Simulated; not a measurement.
# The cost of calculations on ZnCl3

ZnCl3 has 4 atoms, and is taken here with a charge of −1 and with spin multiplicity 3, which need not be its ground state. A run at the RPA@PBE/def2-TZVPD level (189 basis functions) finished in 8.0 s, on 4 threads of an Intel Xeon at 2.5 GHz, building on an earlier run. Every run below took under a minute.

Neighbour distances: Zn–Cl 2.30 to 2.40 Å. No bond of normal length joins ZnCl2 and Cl, which come within 2.68 Å. Single points, run with an electronic-structure code. Settings: unrestricted; no search from other starts. Each one ran with 4 threads of an Intel Xeon at 2.5 GHz.

| Method | Basis | Energy (hartree) | Correlation energy (hartree) | Wall time | Notes |
| --- | --- | --- | --- | --- | --- |
| PBE-D4 | def2-TZVPD (189 functions) | −3159.33942 | – | 4.9 s | started from an earlier run |
| revPBE-D4 | def2-TZVPD (189 functions) | −3159.80166 | – | 5.0 s | started from an earlier run |
| r²SCAN-D4 | def2-TZVPD (189 functions) | −3160.06150 | – | 10 s | started from an earlier run |
| HF | STO-3G (45 functions) | −3121.25076 | – | 2.6 s |  |
| CAM-B3LYP-D4 | def2-TZVPD (189 functions) | −3160.32084 | – | 13 s | started from an earlier run |
| HSE06-D4 | def2-TZVPD (189 functions) | −3159.43657 | – | 11 s | started from an earlier run |
| PBE0-D4 | def2-TZVPD (189 functions) | −3159.46105 | – | 11 s | started from an earlier run |
| B2PLYP | def2-TZVPD (189 functions) | −3159.46450 | – | 13 s | 24 frozen orbitals; started from an earlier run |
| RPA@PBE | def2-TZVPD (189 functions) | −3157.83933 | −1.46183 | 8.0 s | 24 frozen orbitals; started from an earlier run |

No ratio to PBE-D4/def2-TZVPD is drawn for the higher levels, because of a start from an earlier run. The highest filled level lies above zero in at least one run, where the extra charge is then held only by the finite basis. ⟨S²⟩ of the unrestricted determinant reaches 3.01, against 2.00 for a pure spin state.

The RPA@PBE/def2-TZVPD run was launched with `dft run in.yaml --threads 4 --pin off --events-out ev --progress --plain --max-ram 3916MiB`.

Times are wall-clock times, each measured once on a shared host, where other jobs can slow it. The times of the program are those of a development build of December 2026. Results belong to these settings; their convergence is not shown here.
